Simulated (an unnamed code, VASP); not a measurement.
The cost of calculations on LuSeF

The system is a crystal of composition LuSeF. A relaxation of cell and atoms at the r²SCAN+rVV10 level (6 atoms, 12×12×4 k mesh) took 2.3 h in VASP, with 1 MPI rank on an Intel Xeon (Emerald Rapids).

Starting cell: 6 atoms, space group P6_3/mmc, edges of 3.879, 3.879 and 7.839 Å, angles of 90°, 90° and 120°, 17.03 Å³ per atom. Relaxation of cell and atoms, run with VASP 6.6.1. Settings: plane waves to 660 eV with PAW (F, Lu, Se); a 12×12×4 k mesh; no spin polarisation. r²SCAN+rVV10 took 2.3 h with 1 MPI rank on an Intel Xeon (Emerald Rapids). Result: relaxed volume 17.28 Å³/atom, gap 2.38 eV.

The time of r²SCAN+rVV10 includes a first relaxation with PBE, which took 35 min.

Starting cell: 6 atoms, edges of 3.875, 3.866 and 7.873 Å, angles of 91.2°, 88.9° and 119.9°, 17.04 Å³ per atom. Relaxation of cell and atoms, run with the unnamed code. Further output: fields on a grid. Settings: plane waves to 420 eV with PAW; a 6×6×2 k mesh; no spin polarisation; PBEsol. Result: relaxed volume 17.03 Å³/atom, gap 1.84 eV.

Each step of the r²SCAN+rVV10 run was launched with:
    mpirun -np 1 vasp_std > vasp.out

Each time is the wall time of a single run on a host shared with other jobs, which makes it rough. The unnamed code was a development build of December 2026. Gaps are read on the k mesh, which can miss the band edges. Results belong to these settings; their convergence is not shown here.
